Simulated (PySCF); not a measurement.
# What CAM-B3LYP and PBE0 cost for LiH3F4

LiH3F4 has 8 atoms, and is taken here as neutral and with spin multiplicity 1. An NMR calculation at the PBE0/pcSseg-2 level (207 basis functions) took 16 s in PySCF, on 1 thread of an Arm Neoverse V2. Every run below took under a minute.

Neighbour distances: Li–F 1.84 to 1.94 Å, F–H 0.97 to 1.03 Å, Li–H 1.91 Å. No bond of normal length joins LiH2F3 and HF, which come within 1.30 Å. TDDFT calculation with polarisability, run with PySCF 2.14.0 (with in-house routines). Settings: def2-SVPD (128 functions); density fitting. CAM-B3LYP (6 singlets and 2 triplets) took 11 s on 1 thread of an Arm Neoverse V2. Result: lowest singlet excitation 9.62 eV, HOMO–LUMO gap 12.54 eV.

The geometry is the same as above. NMR calculation with field gradients, computed with PySCF 2.14.0 (with in-house routines). Settings: pcSseg-2 (207 functions); density fitting. PBE0 took 16 s on 1 thread of an Arm Neoverse V2. Result: mean H shielding 18.46 ppm, HOMO–LUMO gap 10.48 eV.

Each time is the wall time of a single run on a host shared with other jobs, which makes it rough. Results belong to these settings; their convergence is not shown here.
